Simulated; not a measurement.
# How long does r²SCAN take for ZrGe2P4?

The system is a slab of composition ZrGe2P4. A run at the r²SCAN level (7 atoms, 12×12×1 k mesh) needed 23 s, on 4 threads of an Arm Neoverse V1.

Cell: 7 atoms, edges of 3.701, 3.701 and 42.408 Å, angles of 90°, 90° and 120°. Single points with forces, stress and bands on a path, computed with an electronic-structure code. Settings: a 12×12×1 k mesh; no spin polarisation. Hardware for each run: 4 threads of an Arm Neoverse V1.

| Method | Basis | Gap (eV) | Largest force (eV/Å) | Wall time |
| --- | --- | --- | --- | --- |
| PBE | PAW, 420 eV | none | 0.280 | 13 s |
| r²SCAN | PAW, 500 eV | none | 0.004 | 23 s |

No ratio is drawn from the two times, since the runs differ in settings.

Another structure of this composition, at the start: 7 atoms, edges of 3.712, 3.712 and 42.408 Å, angles of 90°, 90° and 120°. Relaxation of the atoms and part of the cell, run with an electronic-structure code. Further output: fields on a grid. Settings: plane waves to 500 eV with PAW; a 12×12×1 k mesh; no spin polarisation. r²SCAN took 91 s on 4 threads of an Arm Neoverse V1. Result: no gap.

The r²SCAN (single point) run was launched with `dft run input.yaml --threads 4 --pin off --max-ram 5529MiB --backend cpu --events-out ev --progress --plain --runs-dir out`.

Each time is the wall time of a single run on a shared host, where other jobs can slow it. The times of the program are those of a development build of December 2026. Results belong to these settings; their convergence is not shown here.
